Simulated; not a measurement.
# What PBE and r²SCAN cost for La2P3H7O11

The system is a periodic cell of composition La2P3H7O11. A run at the r²SCAN level (46 atoms, 4×3×3 k mesh) finished in 7.3 min, on 1 thread of an Intel Xeon at 2.7 GHz. Every run below took under ten minutes.

Cell: 46 atoms, space group P-1, edges of 8.149, 8.838 and 9.638 Å, angles of 63°, 67.3° and 72.1°, 12.25 Å³ per atom. Single points with forces, stress, populations and field gradients, run with an electronic-structure code. Settings: a 4×3×3 k mesh; no spin polarisation. Each one ran with 1 thread of an Intel Xeon at 2.7 GHz.

| Method | Basis | Gap (eV) | Pressure (GPa) | Largest force (eV/Å) | Wall time | Notes |
| --- | --- | --- | --- | --- | --- | --- |
| PBE | PAW, 420 eV | 4.54 | 0.7 | 0.356 | 3.5 min |  |
| r²SCAN | PAW, 500 eV | 5.25 | −2.8 | 0.667 | 7.3 min | also fields on a grid |

No cost ratio is given, since the runs differ in settings.

The r²SCAN run was launched with `dft run input.yaml --threads 1 --pin off --max-ram 3072MiB --backend cpu --events-out ev --progress --plain --runs-dir out`.

Each time is the wall time of a single run on a host shared with other jobs, which makes it rough. The times of the program are those of a development build of December 2026. Gaps are read on the k mesh, which can miss the band edges. The results hold for the settings shown, and need not be converged.
